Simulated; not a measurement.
# Timings for Cd49Se48: PBE, HSE06 and more

The system is a supercell of composition Cd49Se48 with a charge of +1 per cell. A run at the HSE06 level (97 atoms, 1×1×1 shifted k mesh) finished in 6.3 min, on one NVIDIA GB200 GPU and 8 threads of an Arm Neoverse V2. Every run below took under ten minutes.

Cell: 97 atoms, edges of 12.907, 14.903 and 14.042 Å, angles of 90°, 27.84 Å³ per atom. Single points with forces and populations, run with an electronic-structure code. Settings: spin-polarised.
- PBE (plane waves to 420 eV with PAW; 1×1×1 shifted mesh; symmetry off; also analysis of states): 29 s on one NVIDIA H100 GPU and 4 threads of an AMD EPYC 7R13 (Zen 3); gap 0.14 eV, largest force 0.086 eV/Å, net moment 1.00 μB
- PBEsol (plane waves to 420 eV with PAW; 2×2×2 shifted mesh): 67 s on one NVIDIA H100 GPU and 4 threads of an AMD EPYC 7R13 (Zen 3); gap 0.12 eV, largest force 0.035 eV/Å, net moment 1.00 μB
- r²SCAN (plane waves to 500 eV with PAW; 1×1×1 shifted mesh; symmetry off; also analysis of states): 58 s on one NVIDIA H100 GPU and 4 threads of an AMD EPYC 7R13 (Zen 3); gap 0.31 eV, largest force 0.080 eV/Å, net moment 1.00 μB
- HSE06 (plane waves to 420 eV with PAW; 1×1×1 shifted mesh; symmetry off; also analysis of states): 6.3 min on one NVIDIA GB200 GPU and 8 threads of an Arm Neoverse V2; largest force 0.082 eV/Å

No ratio to PBE is drawn for r²SCAN or HSE06, since the runs differ in hardware or settings. At one k point in this cell, the results of HSE06 may be off.

The HSE06 run was launched with `dft run in.yaml --threads 8 --pin off --max-ram 118750MiB --runs-dir r --events-out ev --progress --plain --backend cuda --devices 0, --max-vram 170GiB`.

Times are wall-clock times, each measured once on a shared host, where other jobs can slow it. Other jobs may have used the GPU too. The program was a development build of December 2026, and later builds may differ in speed. With spin, its times can include a search for a lower state. Gaps lie between the cell's highest filled and lowest empty level on the k mesh. Results belong to these settings; their convergence is not shown here.
